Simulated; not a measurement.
# The cost of calculations on C4H2ClNO2

C4H2ClNO2 (SMILES O=Cc1oncc1Cl) has 10 atoms, and is taken here as neutral and with spin multiplicity 1. A run at the r²SCAN-D4/def2-SVP level (126 basis functions) finished in 2.6 s, on 2 threads of an Arm Neoverse V2. Every run below took under ten seconds.

Neighbour distances include: C–Cl 1.69 Å, N–O 1.34 Å, C–O 1.20 to 1.35 Å, C–N 1.30 Å. Single points, run with an electronic-structure code. Hardware for each run: 2 threads of an Arm Neoverse V2.

| Method | Basis | Energy (hartree) | Wall time | Notes |
| --- | --- | --- | --- | --- |
| r²SCAN-D4 | def2-SVP (126 functions) | −818.32053 | 2.6 s | no search from other starts |
| HF | STO-3G (46 functions) | −806.70379 | 0.26 s |  |

No cost ratio is given, since the runs differ in settings.

The r²SCAN-D4/def2-SVP run was launched with `dft run input.yaml --threads 2 --pin off --max-ram 4350MiB --events-out events.jsonl --progress --plain --runs-dir runs`.

Times are wall-clock times, each measured once on a shared host, where other jobs can slow it. The times of the program are those of a development build of December 2026. Unless noted, its times include a search for a lower state from other starts. The results hold for the settings shown, and need not be converged.
